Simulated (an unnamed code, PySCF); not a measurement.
# The cost of calculations on C4H9NOSe

C4H9NOSe (SMILES C[Se]CCNC=O) has 16 atoms, and is taken here as neutral and with spin multiplicity 1. A run at the CCSD(T)/def2-SVP level (161 basis functions) took 77 s in the unnamed code, on 4 threads of an Arm Neoverse V1.

Neighbour distances include: C–Se 1.96 to 1.98 Å, C–O 1.21 Å, C–N 1.36 to 1.45 Å, C–C 1.53 Å. Single points, run with the unnamed code. Hardware for each run: 4 threads of an Arm Neoverse V1.

| Method | Basis | Energy (hartree) | Correlation energy (hartree) | Wall time | Notes |
| --- | --- | --- | --- | --- | --- |
| MP2 | def2-TZVPP (360 functions) | −2687.38028 | −1.39520 | 14 s | 15 frozen orbitals |
| CCSD(T) | def2-SVP (161 functions) | −2686.59566 | −1.23662 | 77 s | 15 frozen orbitals |

No ratio is drawn from the two times, since the runs differ in settings.

Another geometry was used too. Neighbour distances include: C–Se 1.95 to 1.98 Å, C–O 1.21 Å, C–N 1.35 to 1.44 Å, C–C 1.52 Å. TDDFT calculation with polarisability, computed with PySCF 2.14.0 (with in-house routines). Settings: def2-SVPD (236 functions); density fitting; PBE0 (6 singlets and 2 triplets). Result: lowest singlet excitation 4.56 eV, HOMO–LUMO gap 6.08 eV.

Another geometry was used too. Neighbour distances include: C–Se 1.95 to 1.97 Å, C–O 1.20 Å, C–N 1.35 to 1.45 Å, C–C 1.52 Å. Single point, computed with the unnamed code. Settings: def2-SVP (161 functions); no search from other starts. r²SCAN-D4 took 2.4 s on 4 threads of an Arm Neoverse V1. Result: energy −2688.70370 hartree.

The CCSD(T)/def2-SVP run was launched with `dft run input.yaml --threads 4 --pin off --max-ram 7830MiB --events-out events.jsonl --progress --plain --runs-dir runs`.

Each time is the wall time of a single run on a host shared with other jobs, which makes it rough. The unnamed code was a development build of December 2026, and later builds may differ in speed. Unless noted, its times include a search for a lower state from other starts. Results belong to these settings; their convergence is not shown here.
